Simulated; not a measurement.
GeNH2Cl2F: results and run times by method

GeNH2Cl2F has 7 atoms, and is taken here as neutral and with spin multiplicity 1. A run at the CCSD(T)/def2-TZVPP level (222 basis functions) needed 29 s, on 8 threads of an AMD EPYC 9R45 (Zen 5). Every run below took under a minute.

Neighbour distances: Ge–Cl 2.09 to 2.11 Å, Ge–N 1.70 Å, F–H 0.95 Å, N–H 1.02 Å. No bond of normal length joins GeNHCl2 and HF, which come within 1.67 Å. The geometry need not be a minimum. Single points, computed with an electronic-structure code. Hardware for each run: 8 threads of an AMD EPYC 9R45 (Zen 5).

Method     Basis                       Energy (hartree)  Correlation energy (hartree)  HOMO–LUMO gap (eV)  Wall time  Notes
LDA        def2-TZVPP (222 functions)  −3146.15057       –                             –                   0.40 s
PBE-D4     def2-TZVPP (222 functions)  −3152.52218       –                             –                   0.55 s
B97M-V     def2-TZVPP (222 functions)  −3152.68196       –                             –                   1.6 s
r²SCAN-D4  def2-TZVPP (222 functions)  −3153.22009       –                             –                   1.1 s
HF         STO-3G (48 functions)       −3113.84490       –                             –                   0.10 s
B3LYP-D4   def2-TZVPP (222 functions)  −3153.44204       –                             –                   0.80 s
PBE0-D4    def2-TZVPP (222 functions)  −3152.64018       –                             5.85                0.85 s
ωB97M-V    def2-TZVPP (222 functions)  −3153.15113       –                             –                   1.6 s
PBE-QIDH   def2-TZVPP (222 functions)  −3152.12195       –                             –                   1.4 s      21 frozen orbitals
MP2        def2-QZVPP (403 functions)  −3151.07997       −1.44855                      –                   3.8 s      21 frozen orbitals
RPA@PBE    def2-TZVPP (222 functions)  −3151.18084       −1.70435                      –                   1.2 s      21 frozen orbitals
CCSD(T)    def2-TZVPP (222 functions)  −3150.73350       −1.17762                      –                   29 s       21 frozen orbitals

With matching settings and hardware, PBE-QIDH/def2-TZVPP took about 0.84 times as long as B97M-V/def2-TZVPP, RPA@PBE/def2-TZVPP about 0.75 times and CCSD(T)/def2-TZVPP about 18 times. A ratio under one can come from fewer iterations or a quieter host. No ratio to B97M-V/def2-TZVPP is drawn for B3LYP-D4/def2-TZVPP, PBE0-D4/def2-TZVPP or MP2/def2-QZVPP, because of different settings or a very short run.

The CCSD(T)/def2-TZVPP run was launched with:
    dft run in.yaml --threads 8 --pin off --events-out ev --progress --plain --max-ram 19148MiB

Times are wall-clock times, each measured once on a shared host, where other jobs can slow it. The times of the program are those of a development build of December 2026. Unless noted, its times include a search for a lower state from other starts. The results hold for the settings shown, and need not be converged.
